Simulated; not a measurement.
# The cost of calculations on C3H11NPSi

C3H11NPSi (SMILES C=C[SiH]([PH3+])NC) has 17 atoms, and is taken here with a charge of +1 and with spin multiplicity 1. A run at the r²SCAN-D4/def2-SVP level (147 basis functions) needed 2.0 s, on 4 threads of an Arm Neoverse V1. Every run below took under ten seconds.

Neighbour distances include: Si–P 2.42 Å, Si–N 1.70 Å, Si–C 1.87 Å, C–N 1.45 Å. Single points, run with an electronic-structure code. Each one ran with 4 threads of an Arm Neoverse V1.

| Method | Basis | Energy (hartree) | Wall time | Notes |
| --- | --- | --- | --- | --- |
| r²SCAN-D4 | def2-SVP (147 functions) | −805.78715 | 2.0 s | no search from other starts |
| HF | STO-3G (49 functions) | −794.71833 | 0.18 s |  |

No cost ratio is given, since the runs differ in settings.

The r²SCAN-D4/def2-SVP run was launched with `dft run input.yaml --threads 4 --pin off --max-ram 7830MiB --events-out events.jsonl --progress --plain --runs-dir runs`.

Times are wall-clock times, each measured once on a host shared with other jobs, which makes it rough. The times of the program are those of a development build of December 2026. Unless noted, its times include a search for a lower state from other starts. Results belong to these settings; their convergence is not shown here.
